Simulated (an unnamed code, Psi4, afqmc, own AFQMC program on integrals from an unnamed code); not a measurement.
# How long does CCSDT(Q) take for SiO?

SiO has 2 atoms, and is taken here as neutral and with spin multiplicity 3, which need not be its ground state. A run at the CCSDT(Q)/aug-cc-pVTZ level (96 basis functions) finished in 20 s in the unnamed code, on one NVIDIA H100 GPU and 2 threads of an AMD EPYC 7R13 (Zen 3).

Neighbour distances: Si–O 1.56 Å. Single points, run with the unnamed code.

| Method | Basis | Energy (hartree) | Correlation energy (hartree) | Dipole (D) | Wall time | Hardware | Notes |
| --- | --- | --- | --- | --- | --- | --- | --- |
| PBE | aug-cc-pVTZ (96 functions) | −364.40230 | – | – | 2.6 s | 1 × NVIDIA H100 + 2 threads, AMD EPYC 7R13 (Zen 3) | unrestricted |
| B97M-V | aug-cc-pVTZ (96 functions) | −364.51593 | – | – | 8.0 s | 1 × NVIDIA H100 + 2 threads, AMD EPYC 7R13 (Zen 3) | unrestricted |
| r²SCAN | aug-cc-pVTZ (96 functions) | −364.56062 | – | 2.57 | 4.4 s | 1 × NVIDIA H100 + 2 threads, AMD EPYC 7R13 (Zen 3) | unrestricted; also forces |
| HF | aug-cc-pVTZ (96 functions) | −363.74056 | – | – | 6.0 s | 1 thread, AMD EPYC 7R13 (Zen 3) | unrestricted |
| B3LYP | aug-cc-pVTZ (96 functions) | −364.63852 | – | – | 4.7 s | 1 × NVIDIA H100 + 2 threads, AMD EPYC 7R13 (Zen 3) | unrestricted |
| PBE0 | aug-cc-pVTZ (96 functions) | −364.41551 | – | 2.60 | 2.6 s | 1 × NVIDIA H100 + 2 threads, AMD EPYC 7R13 (Zen 3) | unrestricted; also forces |
| ωB97M-V | aug-cc-pVTZ (96 functions) | −364.57637 | – | 2.57 | 8.0 s | 1 × NVIDIA H100 + 2 threads, AMD EPYC 7R13 (Zen 3) | unrestricted; also forces |
| B2PLYP | aug-cc-pVTZ (96 functions) | −364.43825 | – | – | 15 s | 1 × NVIDIA H100 + 2 threads, AMD EPYC 7R13 (Zen 3) | 6 frozen orbitals; unrestricted |
| RPA@PBE | aug-cc-pVTZ (96 functions) | −364.20867 | −0.52569 | – | 6.5 s | 1 × NVIDIA H100 + 2 threads, AMD EPYC 7R13 (Zen 3) | 6 frozen orbitals; unrestricted |
| SC-NEVPT2(8,6) | def2-mTZVP (46 functions) | −363.94818 | – | – | 0.75 s | 1 thread, Arm Neoverse V2 | frozen core; restricted open-shell; no search from other starts; also forces |
| CCSD(T) | aug-cc-pVTZ (96 functions) | −364.05295 | −0.34807 | – | 7.5 s | 1 × NVIDIA H100 + 2 threads, AMD EPYC 7R13 (Zen 3) | 6 frozen orbitals; restricted open-shell; also forces |
| CCSDT(Q) | aug-cc-pVTZ (96 functions) | −364.05436 | −0.34948 | – | 20 s | 1 × NVIDIA H100 + 2 threads, AMD EPYC 7R13 (Zen 3) | 6 frozen orbitals; restricted open-shell |

No ratio to PBE/aug-cc-pVTZ is drawn for the higher levels, because of different hardware or settings or searches for a lower state. CCSDT(Q)/aug-cc-pVTZ lies 1.41 millihartree below CCSD(T)/aug-cc-pVTZ. The T1 diagnostic reaches 0.053, so coupled cluster is less dependable here than usual.

Another geometry was used too. Neighbour distances: Si–O 1.72 Å. The geometry need not be a minimum. Single points, run with the unnamed code.

| Method | Basis | Energy (hartree) | Correlation energy (hartree) | Wall time | Hardware | Notes |
| --- | --- | --- | --- | --- | --- | --- |
| PBE | cc-pVTZ (64 functions) | −364.39032 | – | 6.0 s | 1 thread, Arm Neoverse V2 | unrestricted |
| MP2 | aug-cc-pVDZ (50 functions) | −363.94145 | −0.22923 | 5.5 s | 1 thread, Intel Xeon Platinum 8488C (Sapphire Rapids) | no frozen orbitals; restricted open-shell; also forces |
| full CI | 6-31G (22 functions) | −363.78791 | – | 55 s | 1 thread, Arm Neoverse V2 | 6 frozen orbitals; restricted open-shell |
| full CI | 6-31G (22 functions) | −363.78791 | – | 34 s | 1 × NVIDIA H100 + 1 thread, AMD EPYC 7R13 (Zen 3) | 6 frozen orbitals; restricted open-shell |

No ratio to PBE/cc-pVTZ is drawn for MP2/aug-cc-pVDZ, full CI/6-31G (CPU) or full CI/6-31G (GPU), since the runs differ in hardware or settings. A busy host probably lengthened the run of full CI/6-31G (GPU).

The geometry is the same as just above. Single points, computed with afqmc (an in-house AFQMC program). Settings: 6-31G (22 functions); unrestricted; 10 correlated electrons; integrals made beforehand.

| Method | Energy (hartree) | Hardware | Notes |
| --- | --- | --- | --- |
| AFQMC/HF | −363.78005 | 1 thread, Arm Neoverse V2 | phaseless, with the HF trial state; statistical error 1.03 millihartree |
| AFQMC/HF | −363.77884 | 1 × NVIDIA H100 + 2 threads, AMD EPYC 7R13 (Zen 3) | phaseless, with the HF trial state; statistical error 0.88 millihartree |

Another geometry was used too. Neighbour distances: Si–O 1.51 Å. Single points, run with Psi4 1.11. Settings: def2-TZVPPD (88 functions); unrestricted.

| Method | Energy (hartree) | Correlation energy (hartree) | Dipole (D) | Hardware | Notes |
| --- | --- | --- | --- | --- | --- |
| PBE | −364.40093 | – | 2.25 | 1 thread, AMD EPYC 7B13 (Zen 3) |  |
| M06-L | −364.59312 | – | 2.28 | 1 thread, AMD EPYC 7R43 (Zen 3) |  |
| HF | −363.71412 | – | 3.52 | 1 thread, AMD EPYC 7B13 (Zen 3) |  |
| PBE0 | −364.41474 | – | 2.53 | 1 thread, AMD EPYC 7R43 (Zen 3) | also forces |
| DSD-PBEP86 | −364.22981 | – | – | 1 thread, Intel Xeon Platinum 8223CL (Skylake/Cascade Lake) | 6 frozen orbitals; density fitting for correlation |
| MP2 | −364.02334 | −0.30922 | – | 1 thread, AMD EPYC 7B13 (Zen 3) | 6 frozen orbitals |
| MP3 | −364.01611 | −0.30199 | – | 1 thread, Intel Xeon Platinum 8223CL (Skylake/Cascade Lake) | 6 frozen orbitals |
| CCSD(T) | −364.04380 | −0.32969 | – | 1 thread, AMD EPYC 7B13 (Zen 3) | 6 frozen orbitals |

MP2 gives 94 % of the correlation energy of CCSD(T). The T1 diagnostic reaches 0.047, so coupled cluster is less dependable here than usual.

The CCSDT(Q)/aug-cc-pVTZ run was launched with `dft run in.yaml --threads 2 --pin off --events-out ev --progress --plain --max-ram 16896MiB --backend cuda --devices 0, --max-vram 18GiB`.

Each time is the wall time of a single run on a shared host, where other jobs can slow it. Other jobs may have used the GPU too. The unnamed code was a development build of December 2026, and later builds may differ in speed. Unless noted, its times include a search for a lower state from other starts. Results belong to these settings; their convergence is not shown here.
